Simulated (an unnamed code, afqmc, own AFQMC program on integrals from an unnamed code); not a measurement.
TiSi at 12 levels of theory: results, times and hardware

TiSi has 2 atoms, and is taken here as neutral and with spin multiplicity 1. A run at the B2PLYP/def2-QZVPP level (163 basis functions) needed 42 s in the unnamed code, on one NVIDIA H100 GPU and 2 threads of an AMD EPYC 7R13 (Zen 3).

Neighbour distances: Ti–Si 2.19 Å. The geometry need not be a minimum. Single points, run with the unnamed code.

Method          Basis                       Energy (hartree)  Correlation energy (hartree)  Wall time  Hardware                                            Notes
BLYP            def2-SVP (49 functions)     −1138.61652       –                             53 s       1 thread, Arm Neoverse V1                           unrestricted
PBE             def2-SVP (49 functions)     −1138.21521       –                             51 s       1 thread, Arm Neoverse V1                           unrestricted
r²SCAN          def2-SVP (49 functions)     −1138.51910       –                             2.4 min    1 thread, Arm Neoverse V1                           unrestricted
HF              def2-SVP (49 functions)     −1137.04073       –                             12 s       1 thread, Arm Neoverse V1                           unrestricted
B3LYP           def2-SVP (49 functions)     −1138.60609       –                             50 s       1 thread, Arm Neoverse V1                           unrestricted
PBE0            def2-SVP (49 functions)     −1138.24894       –                             36 s       1 thread, Arm Neoverse V1                           unrestricted
ωB97M-V         def2-SVP (49 functions)     −1138.48692       –                             2.6 min    1 thread, Arm Neoverse V1                           unrestricted
B2PLYP          def2-SVP (49 functions)     −1138.17886       –                             63 s       1 thread, Arm Neoverse V1                           14 frozen orbitals; unrestricted
B2PLYP          def2-QZVPP (163 functions)  −1138.43019       –                             42 s       1 × NVIDIA H100 + 2 threads, AMD EPYC 7R13 (Zen 3)  14 frozen orbitals; unrestricted
RPA@PBE         def2-SVP (49 functions)     −1137.26899       −0.38529                      62 s       1 thread, Arm Neoverse V1                           14 frozen orbitals; unrestricted
SC-NEVPT2(2,2)  6-31G* (55 functions)       −1137.26219       –                             22 s       1 thread, Arm Neoverse V1                           frozen core

No ratio to PBE/def2-SVP is drawn for the higher levels, because of different hardware or settings or searches for a lower state. ⟨S²⟩ of the unrestricted determinant reaches 2.66, against 0.00 for a pure spin state.

Another geometry was used too. No bond of normal length joins Ti and Si, which come within 3.58 Å. The geometry need not be a minimum. Single point, computed with afqmc (an in-house AFQMC program). Settings: def2-SVP (49 functions); unrestricted; 8 correlated electrons; integrals made beforehand; AFQMC/HF (phaseless, with the HF trial state; statistical error 1.49 millihartree). Result: energy −1137.15680 hartree.

Another geometry was used too. No bond of normal length joins Ti and Si, which come within 4.82 Å. The geometry need not be a minimum. Single points, computed with the unnamed code. Settings: def2-SVP (49 functions); unrestricted. Each run used 1 thread of an Arm Neoverse V1.

Method    Energy (hartree)  Correlation energy (hartree)  Wall time  Notes
PBE       −1138.12337       –                             4.0 min
CCSDT(Q)  −1137.14660       −0.10527                      2.3 min    14 frozen orbitals

No ratio is drawn from the two times, because of searches for a lower state. ⟨S²⟩ of the unrestricted determinant reaches 2.43, against 0.00 for a pure spin state.

The B2PLYP/def2-QZVPP run was launched with:
    dft run in.yaml --threads 2 --pin off --events-out ev --progress --plain --max-ram 24576MiB --backend cuda --devices 0, --max-vram 18GiB

Each time is the wall time of a single run on a host shared with other jobs, which makes it rough. Other jobs may have used the GPU too. The unnamed code was a development build of December 2026, and later builds may differ in speed. Unless noted, its times include a search for a lower state from other starts. The results hold for the settings shown, and need not be converged.
